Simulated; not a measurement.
# Ga15HO24 at 3 levels of theory: results, times and hardware

The system is a supercell of composition Ga15HO24. A run at the HSE06 level (40 atoms, 1×1×1 shifted k mesh) took 2.5 min, on 8 threads of an Arm Neoverse V2, building on an earlier run. Every run below took under five minutes.

Cell: 40 atoms, edges of 5.399, 10.798 and 10.798 Å, angles of 55.9°, 10.06 Å³ per atom. Single points with forces, computed with an electronic-structure code. Settings: a 1×1×1 shifted k mesh; no spin polarisation. Each run used 8 threads of an Arm Neoverse V2.
- PBE (plane waves to 550 eV with PAW (an earlier set)): 6.9 s; gap 0.08 eV, largest force 0.020 eV/Å
- r²SCAN (plane waves to 500 eV with PAW (an earlier set)): 8.8 s; gap 0.09 eV, largest force 0.389 eV/Å
- HSE06 (plane waves to 420 eV with PAW (an earlier set); started from an earlier run; also populations and analysis of states): 2.5 min; gap 0.50 eV, largest force 0.605 eV/Å

No ratio to PBE is drawn for r²SCAN or HSE06, since the runs differ in settings. At one k point in this cell, the results of HSE06 may be off.

The HSE06 run was launched with `dft run input.yaml --threads 8 --pin off --max-ram 18841MiB --backend cpu --events-out ev --progress --plain --runs-dir out`.

Times are wall-clock times, each measured once on a host shared with other jobs, which makes it rough. The times of the program are those of a development build of December 2026. Gaps lie between the cell's highest filled and lowest empty level on the k mesh. The 1×1×1 mesh is coarse, and a denser one would cost more. Results belong to these settings; their convergence is not shown here.
